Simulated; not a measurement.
# What r²SCAN and CCSD(T) cost for CH2F2Sn

CH2F2Sn (SMILES [CH2]=[Sn]([F])[F]) has 6 atoms, and is taken here as neutral and with spin multiplicity 1. A run at the CCSD(T)/def2-TZVP level (155 basis functions) took 3.1 min, on 1 thread of an Intel Xeon at 2.5 GHz (Skylake/Cascade Lake). Every run below took under five minutes.

Neighbour distances: Sn–F 1.94 Å, Sn–C 2.04 Å, C–H 1.10 Å. Single points, computed with an electronic-structure code. Settings: core potential. Each run used 1 thread of an Intel Xeon at 2.5 GHz (Skylake/Cascade Lake).

| Method | Basis | Energy (hartree) | Correlation energy (hartree) | HOMO–LUMO gap (eV) | Dipole (D) | Wall time | Notes |
| --- | --- | --- | --- | --- | --- | --- | --- |
| PBE0 | def2-TZVPD (191 functions) | −453.15295 | – | 3.77 | 3.48 | 19 s | also forces |
| CCSD(T) | def2-TZVP (155 functions) | −452.35793 | −1.02397 | – | – | 3.1 min | 7 frozen orbitals |

No ratio is drawn from the two times, since the runs differ in settings.

Another geometry was used too. Neighbour distances: Sn–F 2.05 Å, Sn–C 2.18 Å, C–H 1.10 to 1.11 Å. Single point, computed with an electronic-structure code. Settings: def2-SVP (78 functions); no search from other starts; core potential. r²SCAN-D4 took 3.9 s on 1 thread of an Intel Xeon at 2.5 GHz (Skylake/Cascade Lake). Result: energy −453.02321 hartree.

The CCSD(T)/def2-TZVP run was launched with `dft run input.yaml --threads 1 --pin off --max-ram 2610MiB --events-out events.jsonl --progress --plain --runs-dir runs`.

Each time is the wall time of a single run on a shared host, where other jobs can slow it. The program was a development build of December 2026, and later builds may differ in speed. Unless noted, its times include a search for a lower state from other starts. Results belong to these settings; their convergence is not shown here.
